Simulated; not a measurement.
# SiNH4OF at 3 levels of theory: results, times and hardware

SiNH4OF (SMILES [NH3+][SiH-](=O)F) has 8 atoms, and is taken here as neutral and with spin multiplicity 1. A run at the CCSD(T)/def2-TZVP level (154 basis functions) took 31 s, on 2 threads of an Arm Neoverse V1. Every run below took under a minute.

Neighbour distances include: Si–F 1.62 Å, Si–O 1.51 Å, Si–N 2.03 Å, Si–H 1.44 Å. Single points, run with an electronic-structure code. Each run used 2 threads of an Arm Neoverse V1.

| Method | Basis | Energy (hartree) | Wall time | Notes |
| --- | --- | --- | --- | --- |
| r²SCAN-D4 | def2-SVP (80 functions) | −521.40096 | 1.2 s | no search from other starts |
| HF | STO-3G (28 functions) | −513.47352 | 0.10 s |  |

No ratio is drawn from the two times, since the runs differ in settings.

Another geometry was used too. Neighbour distances include: Si–F 1.63 Å, Si–O 1.53 Å, Si–N 1.98 Å, Si–H 1.49 Å. Single point, computed with an electronic-structure code. Settings: def2-TZVP (154 functions). CCSD(T) (8 frozen orbitals) took 31 s on 2 threads of an Arm Neoverse V1. Result: energy −521.10821 hartree, correlation energy −0.87224 hartree.

The CCSD(T)/def2-TZVP run was launched with `dft run input.yaml --threads 2 --pin off --max-ram 4350MiB --events-out events.jsonl --progress --plain --runs-dir runs`.

Each time is the wall time of a single run on a shared host, where other jobs can slow it. The program was a development build of December 2026, and later builds may differ in speed. Unless noted, its times include a search for a lower state from other starts. Results belong to these settings; their convergence is not shown here.
